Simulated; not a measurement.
# What LDA and CCSD(T) cost for AlSiNH6O

AlSiNH6O (SMILES N[SiH2][AlH][OH]) has 10 atoms, and is taken here as neutral and with spin multiplicity 1. A run at the CCSD(T)/def2-TZVPP level (230 basis functions) finished in 2.0 min, on 2 threads of an Arm Neoverse V1.

Neighbour distances include: Al–Si 2.47 Å, Si–N 1.74 Å, Al–O 1.70 Å, Si–H 1.49 Å. Single points, run with an electronic-structure code. Hardware for each run: 2 threads of an Arm Neoverse V1.

| Method | Basis | Energy (hartree) | Correlation energy (hartree) | HOMO–LUMO gap (eV) | Dipole (D) | Wall time | Notes |
| --- | --- | --- | --- | --- | --- | --- | --- |
| LDA | def2-TZVPP (230 functions) | −662.41011 | – | 3.24 | – | 1.8 s |  |
| revPBE-D4 | def2-TZVPP (230 functions) | −665.51106 | – | 3.38 | – | 2.9 s |  |
| B97M-V | def2-TZVPP (230 functions) | −665.48796 | – | 3.71 | – | 13 s |  |
| r²SCAN-D4 | def2-TZVPP (230 functions) | −665.52973 | – | 3.79 | 2.21 | 6.5 s | also forces |
| HSE06-D4 | def2-TZVPP (230 functions) | −665.25236 | – | 4.48 | – | 4.6 s |  |
| PBE0-D4 | def2-TZVPP (230 functions) | −665.27203 | – | 5.24 | – | 4.1 s |  |
| r²SCANh-D4 | def2-TZVPP (230 functions) | −665.51855 | – | 4.49 | – | 7.5 s |  |
| PBE-QIDH | def2-TZVPP (230 functions) | −665.07689 | – | – | – | 7.5 s | 12 frozen orbitals |
| MP2 | def2-QZVPP (434 functions) | −664.54321 | −0.71295 | – | – | 26 s | 12 frozen orbitals |
| RPA@PBE | def2-TZVPP (230 functions) | −664.87126 | −1.11824 | – | – | 9.5 s | 12 frozen orbitals |
| CCSD(T) | def2-TZVPP (230 functions) | −664.53305 | −0.72610 | – | – | 2.0 min | 12 frozen orbitals |

On like hardware and at like settings, PBE-QIDH/def2-TZVPP took about 4.2 times as long as LDA/def2-TZVPP, RPA@PBE/def2-TZVPP about 5.3 times and CCSD(T)/def2-TZVPP about 65 times. No ratio to LDA/def2-TZVPP is drawn for r²SCAN-D4/def2-TZVPP or MP2/def2-QZVPP, since the runs differ in settings.

The CCSD(T)/def2-TZVPP run was launched with `dft run in.yaml --threads 2 --pin off --events-out ev --progress --plain --max-ram 4352MiB`.

Each time is the wall time of a single run on a shared host, where other jobs can slow it. The program was a development build of December 2026, and later builds may differ in speed. Unless noted, its times include a search for a lower state from other starts. The results hold for the settings shown, and need not be converged.
